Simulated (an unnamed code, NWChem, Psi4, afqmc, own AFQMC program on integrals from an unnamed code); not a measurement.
How long does full CI take for GeH2?

GeH2 has 3 atoms, and is taken here as neutral and with spin multiplicity 1. A run at the full CI/cc-pVTZ level (71 basis functions) needed 14 s in the unnamed code, on one NVIDIA H100 GPU and 5 threads of an AMD EPYC 7R13 (Zen 3).

Neighbour distances: Ge–H 1.59 Å. The geometry need not be a minimum. Single points, run with the unnamed code.

Method          Basis                     Energy (hartree)  Correlation energy (hartree)  Wall time  Hardware                                               Notes
PBE             cc-pVTZ (71 functions)    −2077.86015       –                             1.0 s      1 thread, AMD EPYC 7R13 (Zen 3)                        unrestricted
revPBE          cc-pVTZ (71 functions)    −2078.02393       –                             1.0 s      1 thread, AMD EPYC 7R13 (Zen 3)                        unrestricted
B97M-V          cc-pVTZ (71 functions)    −2077.79219       –                             3.3 s      1 thread, AMD EPYC 7R13 (Zen 3)                        unrestricted
r²SCAN          cc-pVTZ (71 functions)    −2078.16480       –                             8.5 s      1 thread, AMD EPYC 7R13 (Zen 3)                        unrestricted
HF              cc-pVTZ (71 functions)    −2076.51701       –                             2.0 s      1 thread, AMD EPYC 7R13 (Zen 3)                        unrestricted
B3LYP           cc-pVTZ (71 functions)    −2078.23611       –                             1.1 s      1 thread, AMD EPYC 7R13 (Zen 3)                        unrestricted
PBE0            cc-pVTZ (71 functions)    −2077.91454       –                             3.2 s      1 thread, AMD EPYC 7R13 (Zen 3)                        unrestricted
ωB97M-V         cc-pVTZ (71 functions)    −2078.05972       –                             11 s       1 thread, AMD EPYC 7R13 (Zen 3)                        unrestricted
B2PLYP          cc-pVTZ (71 functions)    −2077.76684       –                             2.7 s      1 thread, AMD EPYC 7R13 (Zen 3)                        14 frozen orbitals; unrestricted
MP2             def2-SVPD (54 functions)  −2076.29606       −0.08243                      0.51 s     1 thread, Arm Neoverse V2                              14 frozen orbitals; unrestricted; density fitting
RPA@PBE         cc-pVTZ (71 functions)    −2076.72093       −0.22800                      1.7 s      1 thread, AMD EPYC 7R13 (Zen 3)                        14 frozen orbitals; unrestricted
SC-NEVPT2(2,2)  cc-pVDZ (37 functions)    −2076.52993       –                             0.69 s     1 thread, Intel Xeon Platinum 8488C (Sapphire Rapids)  frozen core
CCSD(T)         def2-SVPD (54 functions)  −2076.45575       −0.24339                      2.1 s      1 thread, Intel Xeon Platinum 8259CL (Cascade Lake)    9 frozen orbitals; unrestricted; no search from other starts
CCSDT           cc-pVDZ (37 functions)    −2076.55618       −0.11258                      0.69 s     1 thread, Arm Neoverse V2                              14 frozen orbitals
CCSDT(Q)        cc-pVTZ (71 functions)    −2076.64820       −0.13249                      6.5 s      1 thread, AMD EPYC 7R13 (Zen 3)                        14 frozen orbitals
CCSDTQ          cc-pVTZ (71 functions)    −2076.64822       −0.13251                      4.3 s      1 × NVIDIA H100 + 5 threads, AMD EPYC 7R13 (Zen 3)     14 frozen orbitals
full CI         cc-pVTZ (71 functions)    −2076.64823       –                             14 s       1 × NVIDIA H100 + 5 threads, AMD EPYC 7R13 (Zen 3)     14 frozen orbitals

No ratio to PBE/cc-pVTZ is drawn for the higher levels, because of different hardware or settings or searches for a lower state. ⟨S²⟩ of the unrestricted determinant reaches 0.26, against 0.00 for a pure spin state. A busy host probably lengthened the runs of r²SCAN/cc-pVTZ, PBE0/cc-pVTZ and ωB97M-V/cc-pVTZ.

The geometry is the same as above. Single points, run with afqmc (an in-house AFQMC program). Settings: unrestricted; 6 correlated electrons; integrals made beforehand.

Method    Basis                    Energy (hartree)  Notes
AFQMC/HF  cc-pVTZ (71 functions)   −2076.64888       phaseless, with the HF trial state; statistical error 1.19 millihartree
AFQMC/HF  cc-pVQZ (128 functions)  −2076.65743       phaseless, with the HF trial state; statistical error 1.05 millihartree

Neighbour distances: Ge–H 1.59 Å. Single points, computed with Psi4 1.11. Settings: def2-TZVPPD (88 functions).

Method      Energy (hartree)  Correlation energy (hartree)  HOMO–LUMO gap (eV)  Dipole (D)  Notes
revPBE      −2077.98669       –                             2.01                0.21        also forces
M06-L       −2078.08910       –                             2.41                0.17        also forces
HF          −2076.47680       –                             9.37                0.04
BHLYP       −2078.12443       –                             5.70                0.20        also forces
DSD-PBEP86  −2077.32304       –                             –                   –           9 frozen orbitals; density fitting for correlation
MP2         −2076.71757       −0.24078                      –                   –           9 frozen orbitals
MP3         −2076.72379       −0.24699                      –                   –           9 frozen orbitals
CCSD(T)     −2076.74204       −0.26525                      –                   –           9 frozen orbitals

MP2 gives 91 % of the correlation energy of CCSD(T).

The geometry is the same as just above. Single points, computed with NWChem 7.3.0.

Method  Basis                     Energy (hartree)  Correlation energy (hartree)  HOMO–LUMO gap (eV)  Dipole (D)  Notes
PBE     6-311G** (56 functions)   −2077.78595       –                             –                   0.15        also forces
TPSS    def2-TZVP (60 functions)  −2078.11744       –                             2.21                0.22        also forces
HF      def2-SVP (42 functions)   −2076.21153       –                             9.38                0.04        also forces
PBE0    def2-SVP (42 functions)   −2077.61341       –                             3.84                0.02        also forces
B2PLYP  STO-3G (20 functions)     −2053.80481       –                             –                   –           9 frozen orbitals
CISD    jorge-DZP (53 functions)  −2076.72987       −0.32980                      –                   –           9 frozen orbitals; unrestricted

No ratio to PBE/6-311G** is drawn for the higher levels, since the runs differ in hardware and settings.

The full CI/cc-pVTZ run was launched with:
    dft run in.yaml --threads 5 --pin off --events-out ev --progress --plain --max-ram 82944MiB --backend cuda --devices 0, --max-vram 75GiB

Each time is the wall time of a single run on a host shared with other jobs, which makes it rough. Other jobs may have used the GPU too. The unnamed code was a development build of December 2026, and later builds may differ in speed. Unless noted, its times include a search for a lower state from other starts. Results belong to these settings; their convergence is not shown here.
